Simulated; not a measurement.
# The cost of calculations on VS2

VS2 has 3 atoms, and is taken here as neutral and with spin multiplicity 2. A run at the RPA@PBE/def2-TZVP level (119 basis functions) took 3.2 s, on 4 threads of an Intel Xeon Platinum 8259CL (Cascade Lake), building on an earlier run. Every run below took under a minute.

Neighbour distances: V–S 2.02 Å. Single points, run with an electronic-structure code. Settings: unrestricted; no search from other starts. Each run used 4 threads of an Intel Xeon Platinum 8259CL (Cascade Lake).

| Method | Basis | Energy (hartree) | Correlation energy (hartree) | Wall time | Notes |
| --- | --- | --- | --- | --- | --- |
| PBE-D4 | def2-TZVP (119 functions) | −1739.90648 | – | 2.6 s | started from an earlier run |
| B97M-V | def2-TZVP (119 functions) | −1740.00382 | – | 9.5 s | started from an earlier run |
| r²SCAN-D4 | def2-TZVP (119 functions) | −1740.37127 | – | 5.5 s | started from an earlier run |
| HF | 6-31G (53 functions) | −1737.77904 | – | 3.2 s |  |
| CAM-B3LYP-D4 | def2-TZVP (119 functions) | −1740.47547 | – | 8.5 s | started from an earlier run |
| LC-ωPBE | def2-TZVP (119 functions) | −1739.98083 | – | 7.5 s | started from an earlier run |
| r²SCANh-D4 | def2-TZVP (119 functions) | −1740.34103 | – | 12 s | started from an earlier run |
| MP2 | def2-TZVP (119 functions) | −1738.60471 | −0.64091 | 7.5 s | 15 frozen orbitals; started from an earlier run |
| RPA@PBE | def2-TZVP (119 functions) | −1739.05150 | −1.24429 | 3.2 s | 15 frozen orbitals; started from an earlier run |

No ratio to PBE-D4/def2-TZVP is drawn for the higher levels, because of a start from an earlier run. ⟨S²⟩ of the unrestricted determinant reaches 2.45, against 0.75 for a pure spin state.

The RPA@PBE/def2-TZVP run was launched with `dft run in.yaml --threads 4 --pin off --events-out ev --progress --plain --max-ram 3916MiB`.

Each time is the wall time of a single run on a host shared with other jobs, which makes it rough. The times of the program are those of a development build of December 2026. The results hold for the settings shown, and need not be converged.
